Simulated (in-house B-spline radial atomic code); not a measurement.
The polonium ion Po⁶⁺ in the configuration [Xe] 4f14 5d9 7f1 (open shells shared over both j by 2j + 1). The calculation used an in-house B-spline radial code at this level: Dirac-Hartree-Fock, average of configuration, Fermi nucleus, basis-set limit.

```
Z = 84
electrons = 78.0
configuration = [Xe] 4f14 5d9 7f1
hamiltonian = dirac
method = hf
spin_polarised = False
nucleus = fermi
rms_radius = 5.5628
mass_number = 209
atomic_mass = 208.982430361
speed_of_light = 137.035999084
```

Wanted: the electron density ρ(r) on a logarithmic scale.

The density falls from 2.3×10⁶ electrons/bohr³ at the inner end (r = 0.00024 bohr) to 0.001 at r = 3.22 bohr, a common measure of the size of an atom or ion. The highest occupied orbital, 7f7/2 (⟨r⟩ = 6.16 bohr, −20.4 eV), is also the most diffuse and sets the fall-off far out: over the last part drawn ln ρ falls by 1.2 per bohr, against 2√(−2ε) = 2.4 for the pure exponential. The steps in the slope mark the shells; the radial density has its minima at 0.020, 0.084 and 0.24 bohr.

[The picture that belongs here is missing.]

Timing: the calculation behind this needed 1.5 s on one thread (processor not recorded).
